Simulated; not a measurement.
The cost of calculations on RbErS2

The system is a crystal of composition RbErS2. A run at the r²SCAN+U level (4 atoms, 6×6×6 k mesh) finished in 5.5 s, on 4 threads of an Intel Xeon Platinum 8488C (Sapphire Rapids). Every run below took under ten seconds.

Cell: 4 atoms, space group R-3m, edges of 7.770 Å, angles of 30.4°, 26.67 Å³ per atom. Single points with forces, stress and populations, computed with an electronic-structure code. Settings: a 6×6×6 k mesh; no spin polarisation.

Method    Basis        Gap (eV)  Pressure (GPa)  Largest force (eV/Å)  Wall time  Hardware                                                Notes
PBEsol+U  PAW, 420 eV  none      −1.7            0.655                 3.7 s      4 threads, Arm Neoverse V2                              U = 1 eV on Er
r²SCAN+U  PAW, 500 eV  none      0.6             0.435                 5.5 s      4 threads, Intel Xeon Platinum 8488C (Sapphire Rapids)  U = 2.5 eV on Er

No cost ratio is given, since the runs differ in hardware and settings.

The r²SCAN+U run was launched with:
    dft run input.yaml --threads 4 --pin off --max-ram 6144MiB --backend cpu --events-out ev --progress --plain --runs-dir out

Each time is the wall time of a single run on a host shared with other jobs, which makes it rough. The times of the program are those of a development build of December 2026. The results hold for the settings shown, and need not be converged.
